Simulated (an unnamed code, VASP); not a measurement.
What PBE and HSE06 cost for PbTe2

The system is a crystal of composition PbTe2. A run at the HSE06 level (6 atoms, 6×6×2 k mesh) took 84 s in the unnamed code, on 4 threads of an Arm Neoverse V1.

Cell: 6 atoms, space group P6_3/mmc, edges of 4.274, 4.274 and 12.482 Å, angles of 90°, 90° and 120°, 32.92 Å³ per atom. Single points with forces and stress, run with the unnamed code. Settings: plane waves to 420 eV with PAW; a 6×6×2 k mesh; no spin polarisation. Each run used 4 threads of an Arm Neoverse V1.

Method  Gap (eV)  Pressure (GPa)  Largest force (eV/Å)  Wall time  Notes
PBE     none      1.6             0.122                 3.2 s      also fields on a grid
HSE06   none      −0.1            0.006                 84 s

No ratio is drawn from the two times, since the runs differ in settings.

Starting cell: 6 atoms, space group P6_3/mmc, edges of 4.239, 4.239 and 12.374 Å, angles of 90°, 90° and 120°, 32.10 Å³ per atom. Relaxation of cell and atoms, run with VASP 6.6.1. Settings: plane waves to 550 eV with PAW (Pb_d, Te); a 6×6×2 k mesh; no spin polarisation. r²SCAN+rVV10 result: relaxed volume 33.06 Å³/atom, no gap.

The HSE06 run was launched with:
    dft run input.yaml --threads 4 --pin off --max-ram 4608MiB --backend cpu --events-out ev --progress --plain --runs-dir out

Each time is the wall time of a single run on a shared host, where other jobs can slow it. The times of the unnamed code are those of a development build of December 2026. Results belong to these settings; their convergence is not shown here.
